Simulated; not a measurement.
C4H6F3NO: results and run times by method

C4H6F3NO (SMILES NC1OCC1C(F)(F)F) has 15 atoms, and is taken here as neutral and with spin multiplicity 1. A run at the CCSD(T)/def2-SVP level (156 basis functions) finished in 3.7 min, on 2 threads of an Intel Xeon at 2.5 GHz (Skylake/Cascade Lake).

Neighbour distances include: C–F 1.35 to 1.36 Å, C–O 1.44 Å, C–N 1.44 Å, C–C 1.51 to 1.55 Å. Single points, computed with an electronic-structure code. Each one ran with 2 threads of an Intel Xeon at 2.5 GHz (Skylake/Cascade Lake).

Method   Basis                       Energy (hartree)  Correlation energy (hartree)  Wall time  Notes
MP2      def2-TZVPP (363 functions)  −584.64874        −1.84353                      54 s       9 frozen orbitals
CCSD(T)  def2-SVP (156 functions)    −583.63339        −1.52937                      3.7 min    9 frozen orbitals

No ratio is drawn from the two times, since the runs differ in settings.

Another geometry was used too. Neighbour distances include: C–F 1.34 Å, C–O 1.42 to 1.45 Å, C–N 1.41 Å, C–C 1.51 to 1.54 Å. Single point, run with an electronic-structure code. Settings: def2-SVP (156 functions); no search from other starts. r²SCAN-D4 took 7.2 s on 2 threads of an Intel Xeon at 2.5 GHz (Skylake/Cascade Lake). Result: energy −584.80157 hartree, HOMO–LUMO gap 7.53 eV.

The CCSD(T)/def2-SVP run was launched with:
    dft run input.yaml --threads 2 --pin off --max-ram 5220MiB --events-out events.jsonl --progress --plain --runs-dir runs

Times are wall-clock times, each measured once on a shared host, where other jobs can slow it. The times of the program are those of a development build of December 2026. Unless noted, its times include a search for a lower state from other starts. The results hold for the settings shown, and need not be converged.
